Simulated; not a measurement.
Timings for C5H9PSi: r²SCAN and PBE0

C5H9PSi (SMILES CC1=C[SiH](P)C=C1) has 16 atoms, and is taken here as neutral and with spin multiplicity 3, which need not be its ground state. A run at the PBE0/def2-SVPD level (220 basis functions) finished in 13 s, on 4 threads of an Arm Neoverse V1. Every run below took under a minute.

Neighbour distances include: Si–P 2.29 Å, Si–C 1.87 to 1.88 Å, C–C 1.35 to 1.50 Å, P–H 1.43 Å. Single point, computed with an electronic-structure code. Settings: def2-SVPD (220 functions); unrestricted. PBE0 took 13 s on 4 threads of an Arm Neoverse V1. Result: energy −825.85520 hartree.

Another geometry was used too. Neighbour distances include: Si–P 2.25 Å, Si–C 1.88 to 1.89 Å, C–C 1.34 to 1.49 Å, P–H 1.39 Å. Single point, computed with an electronic-structure code. Settings: def2-SVP (151 functions); unrestricted; no search from other starts. r²SCAN-D4 took 5.1 s on 4 threads of an Arm Neoverse V1. Result: energy −826.15958 hartree.

The PBE0/def2-SVPD run was launched with:
    dft run input.yaml --threads 4 --pin off --max-ram 7830MiB --events-out events.jsonl --progress --plain --runs-dir runs

Each time is the wall time of a single run on a host shared with other jobs, which makes it rough. The program was a development build of December 2026, and later builds may differ in speed. Unless noted, its times include a search for a lower state from other starts. The results hold for the settings shown, and need not be converged.
